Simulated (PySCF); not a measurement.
C5H10OSe: results and run times by method

C5H10OSe (SMILES CC1COCC[Se]1) has 17 atoms, and is taken here as neutral and with spin multiplicity 1. An NMR calculation at the PBE0/pcSseg-1 level (193 basis functions) finished in 36 s in PySCF, on 1 thread of an Arm Neoverse V2. Every run below took under a minute.

Neighbour distances: C–Se 1.97 to 1.99 Å, C–O 1.41 Å, C–C 1.52 Å, C–H 1.09 to 1.10 Å. NMR calculations with field gradients, run with PySCF 2.14.0 (with in-house routines). Settings: density fitting. Each one ran with 1 thread of an Arm Neoverse V2.

Method  Basis                     Mean C shielding (ppm)  Mean H shielding (ppm)  HOMO–LUMO gap (eV)  Wall time  Notes
OPBE    cc-pVDZ (161 functions)   150.0                   29.02                   4.43                34 s       also a triplet excitation
PBE0    pcSseg-1 (193 functions)  137.3                   28.98                   6.33                36 s       also fields on a grid

No cost ratio is given, since the runs differ in settings.

Times are wall-clock times, each measured once on a host shared with other jobs, which makes it rough. Results belong to these settings; their convergence is not shown here.
